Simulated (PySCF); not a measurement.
# Timings for C5H3Cl2FO2: B97-2 and ωB97X

C5H3Cl2FO2 (SMILES O=C(C#CC(Cl)Cl)OCF) has 13 atoms, and is taken here as neutral and with spin multiplicity 1. An NMR calculation at the ωB97X/def2-SVPD level (247 basis functions) finished in 72 s in PySCF, on 1 thread of an Intel Xeon Platinum 8375C (Ice Lake). Every run below took under five minutes.

Neighbour distances include: C–Cl 1.79 Å, C–F 1.36 Å, C–O 1.20 to 1.39 Å, C–C 1.20 to 1.44 Å. NMR calculations, computed with PySCF 2.14.0 (with in-house routines). Settings: density fitting. Each run used 1 thread of an Intel Xeon Platinum 8375C (Ice Lake).

| Method | Basis | Mean C shielding (ppm) | Mean H shielding (ppm) | HOMO–LUMO gap (eV) | Wall time | Notes |
| --- | --- | --- | --- | --- | --- | --- |
| B97-2 | pcSseg-1 (199 functions) | 87.1 | 25.52 | 6.17 | 37 s |  |
| ωB97X | def2-SVPD (247 functions) | 104.1 | 25.83 | 11.01 | 72 s | also field gradients |

No cost ratio is given, since the runs differ in settings.

Times are wall-clock times, each measured once on a shared host, where other jobs can slow it. The results hold for the settings shown, and need not be converged.
